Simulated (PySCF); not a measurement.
The cost of calculations on C6H10F2

C6H10F2 (SMILES CC=C(C)CC(F)F) has 18 atoms, and is taken here as neutral and with spin multiplicity 1. An NMR calculation at the PBE0/pcSseg-1 level (186 basis functions) needed 27 s in PySCF, on 1 thread of an Intel Xeon Platinum 8488C (Sapphire Rapids). Every run below took under a minute.

Neighbour distances: C–F 1.36 Å, C–C 1.33 to 1.52 Å, C–H 1.08 to 1.10 Å. NMR calculations with field gradients, computed with PySCF 2.14.0 (with in-house routines). Settings: density fitting. Hardware for each run: 1 thread of an Intel Xeon Platinum 8488C (Sapphire Rapids).

Method  Basis                     Mean C shielding (ppm)  Mean H shielding (ppm)  HOMO–LUMO gap (eV)  Wall time  Notes
KT3     STO-3G (50 functions)     170.7                   30.97                   5.93                4.6 s      continuum solvent, benzene
PBE0    pcSseg-1 (186 functions)  107.0                   28.89                   7.49                27 s

No cost ratio is given, since the runs differ in settings.

Times are wall-clock times, each measured once on a host shared with other jobs, which makes it rough. The results hold for the settings shown, and need not be converged.
